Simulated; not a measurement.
# How long does r²SCAN take for Sc3B2N?

The system is a crystal of composition Sc3B2N. A run at the r²SCAN level (6 atoms, 12×12×4 k mesh) finished in 32 s, on 1 thread of an Intel Xeon Platinum 8259CL (Cascade Lake).

Cell: 6 atoms, space group P3m1, edges of 3.181, 3.181 and 8.978 Å, angles of 90°, 90° and 120°, 13.11 Å³ per atom. Single points with forces and stress, computed with an electronic-structure code. Settings: a 12×12×4 k mesh; no spin polarisation. Hardware for each run: 1 thread of an Intel Xeon Platinum 8259CL (Cascade Lake).
- PBE (plane waves to 420 eV with PAW; also bands on a path, DOS, Bader charges, populations and fields on a grid): 4.3 min; no gap, pressure 0.0 GPa, largest force 0.000 eV/Å
- r²SCAN (plane waves to 500 eV with PAW): 32 s; no gap, pressure −0.4 GPa, largest force 0.053 eV/Å

No cost ratio is given, since the runs differ in settings.

The r²SCAN run was launched with `dft run input.yaml --threads 1 --pin off --max-ram 2560MiB --backend cpu --events-out ev --progress --plain --runs-dir out`.

Each time is the wall time of a single run on a shared host, where other jobs can slow it. The program was a development build of December 2026, and later builds may differ in speed. Results belong to these settings; their convergence is not shown here.
